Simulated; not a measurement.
# C2H6O2Sn: results and run times by method

C2H6O2Sn (SMILES CC[O][Sn][OH]) has 11 atoms, and is taken here as neutral and with spin multiplicity 1. A run at the CCSD(T)/def2-SVP level (112 basis functions) needed 18 s, on 2 threads of an Arm Neoverse V2. Every run below took under a minute.

Neighbour distances include: Sn–O 2.00 to 2.01 Å, C–O 1.39 Å, C–C 1.52 Å, O–H 0.96 Å. Single points, run with an electronic-structure code. Settings: core potential. Each one ran with 2 threads of an Arm Neoverse V2.

| Method | Basis | Energy (hartree) | Correlation energy (hartree) | HOMO–LUMO gap (eV) | Dipole (D) | Wall time | Notes |
| --- | --- | --- | --- | --- | --- | --- | --- |
| PBE0 | def2-SVPD (166 functions) | −444.20543 | – | 5.58 | 0.53 | 6.0 s | also forces |
| MP2 | def2-TZVPP (258 functions) | −443.59227 | −1.14642 | – | – | 7.2 s | 8 frozen orbitals |
| CCSD(T) | def2-SVP (112 functions) | −442.98098 | −0.82509 | – | – | 18 s | 8 frozen orbitals |

No ratio to PBE0/def2-SVPD is drawn for MP2/def2-TZVPP or CCSD(T)/def2-SVP, since the runs differ in settings.

Another geometry was used too. Neighbour distances include: Sn–O 2.02 to 2.04 Å, C–O 1.40 Å, C–C 1.52 Å, O–H 0.96 Å. Single point, run with an electronic-structure code. Settings: def2-SVP (112 functions); no search from other starts; core potential. r²SCAN-D4 took 2.0 s on 2 threads of an Arm Neoverse V2. Result: energy −444.38010 hartree, HOMO–LUMO gap 3.72 eV.

The CCSD(T)/def2-SVP run was launched with `dft run input.yaml --threads 2 --pin off --max-ram 5220MiB --events-out events.jsonl --progress --plain --runs-dir runs`.

Times are wall-clock times, each measured once on a host shared with other jobs, which makes it rough. The times of the program are those of a development build of December 2026. Unless noted, its times include a search for a lower state from other starts. The results hold for the settings shown, and need not be converged.
